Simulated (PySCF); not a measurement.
# Timings for C5H10OS: KT2 and PBE0

C5H10OS (SMILES COC=C(C)SC) has 17 atoms, and is taken here as neutral and with spin multiplicity 1. An NMR calculation at the PBE0/pcSseg-1 level (176 basis functions) finished in 32 s in PySCF, on 1 thread of an Intel Xeon at 2.7 GHz.

Neighbour distances: C–S 1.77 to 1.81 Å, C–O 1.35 to 1.40 Å, C–C 1.34 to 1.50 Å, C–H 1.10 Å. NMR calculations, run with PySCF 2.14.0 (with in-house routines). Settings: pcSseg-1 (176 functions); density fitting. Each run used 1 thread of an Intel Xeon at 2.7 GHz.

| Method | Mean C shielding (ppm) | Mean H shielding (ppm) | HOMO–LUMO gap (eV) | Wall time | Notes |
| --- | --- | --- | --- | --- | --- |
| KT2 | 113.0 | 28.30 | 4.03 | 36 s |  |
| PBE0 | 111.5 | 28.31 | 6.17 | 32 s | continuum solvent, chloroform |

No ratio is drawn from the two times, since the runs differ in settings.

Times are wall-clock times, each measured once on a host shared with other jobs, which makes it rough. The results hold for the settings shown, and need not be converged.
